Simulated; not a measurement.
# AlH2O2ClF at 2 levels of theory: results, times and hardware

AlH2O2ClF has 7 atoms, and is taken here as neutral and with spin multiplicity 2. A geometry optimisation at the B3LYP/def2-SVP level (88 basis functions) finished in 35 s, on 4 threads of an Arm Neoverse V2.

Neighbour distances at the start: Al–Cl 2.23 Å, Al–F 1.68 Å, Al–O 1.71 to 1.72 Å, O–H 0.96 Å. Geometry optimisation, run with an electronic-structure code. Settings: def2-SVP (88 functions); unrestricted. B3LYP took 35 s on 4 threads of an Arm Neoverse V2. Result: energy −953.89741 hartree, dipole 1.14 D.

Neighbour distances at the start: Al–Cl 2.18 Å, Al–F 1.68 Å, Al–O 1.84 to 1.85 Å, O–H 0.98 Å. Geometry optimisation, run with an electronic-structure code. Settings: def2-SVP (88 functions); unrestricted. revPBE took 43 s on 2 threads of an Arm Neoverse V2. Result: energy −953.64190 hartree, dipole 2.23 D.

The B3LYP run was launched with `dft run input.yaml --threads 4 --pin off --max-ram 5120MiB --backend cpu --events-out ev --progress --plain --runs-dir out`.

Each time is the wall time of a single run on a shared host, where other jobs can slow it. The times of the program are those of a development build of December 2026. Unless noted, its times include a search for a lower state from other starts. Results belong to these settings; their convergence is not shown here.
